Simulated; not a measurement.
# KCaZn4: results and run times by method

The system is a crystal of composition KCaZn4. A run at the r²SCAN level (6 atoms, 8×8×4 k mesh) needed 66 s, on 1 thread of an Arm Neoverse V1. Every run below took under five minutes.

Cell: 6 atoms, space group Pmmm, edges of 4.218, 4.558 and 7.811 Å, angles of 90°, 25.03 Å³ per atom. Single points with forces and stress, run with an electronic-structure code. Settings: an 8×8×4 k mesh; no spin polarisation. Hardware for each run: 1 thread of an Arm Neoverse V1.
- PBE (plane waves to 420 eV with PAW; also bands on a path, DOS, Bader charges, populations and fields on a grid): 2.4 min; no gap, pressure 0.0 GPa, largest force 0.004 eV/Å
- r²SCAN (plane waves to 500 eV with PAW): 66 s; no gap, pressure −1.3 GPa, largest force 0.025 eV/Å

No cost ratio is given, since the runs differ in settings.

The r²SCAN run was launched with `dft run input.yaml --threads 1 --pin off --max-ram 2560MiB --backend cpu --events-out ev --progress --plain --runs-dir out`.

Each time is the wall time of a single run on a host shared with other jobs, which makes it rough. The times of the program are those of a development build of December 2026. The results hold for the settings shown, and need not be converged.
